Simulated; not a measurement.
Timings for C6H6N2: r²SCAN, CCSD(T) and more

C6H6N2 (SMILES CC#Cc1cc[nH]n1) has 14 atoms, and is taken here as neutral and with spin multiplicity 1. A run at the CCSD(T)/def2-SVP level (142 basis functions) needed 49 s, on 4 threads of an Arm Neoverse N1. Every run below took under a minute.

Neighbour distances include: N–N 1.33 Å, C–N 1.35 to 1.36 Å, C–C 1.22 to 1.45 Å, N–H 1.01 Å. Single points, run with an electronic-structure code. Each run used 4 threads of an Arm Neoverse N1.

Method   Basis                       Energy (hartree)  Correlation energy (hartree)  Wall time  Notes
MP2      def2-TZVPP (332 functions)  −340.98569        −1.34972                      14 s       8 frozen orbitals
CCSD(T)  def2-SVP (142 functions)    −340.45472        −1.19747                      49 s       8 frozen orbitals

No ratio is drawn from the two times, since the runs differ in settings.

Another geometry was used too. Neighbour distances include: N–N 1.33 Å, C–N 1.33 to 1.35 Å, C–C 1.20 to 1.44 Å, N–H 1.01 Å. Single point, computed with an electronic-structure code. Settings: def2-SVP (142 functions); no search from other starts. r²SCAN-D4 took 2.8 s on 4 threads of an Arm Neoverse N1. Result: energy −341.22463 hartree.

The CCSD(T)/def2-SVP run was launched with:
    dft run input.yaml --threads 4 --pin off --max-ram 7830MiB --events-out events.jsonl --progress --plain --runs-dir runs

Times are wall-clock times, each measured once on a shared host, where other jobs can slow it. The program was a development build of December 2026, and later builds may differ in speed. Unless noted, its times include a search for a lower state from other starts. Results belong to these settings; their convergence is not shown here.
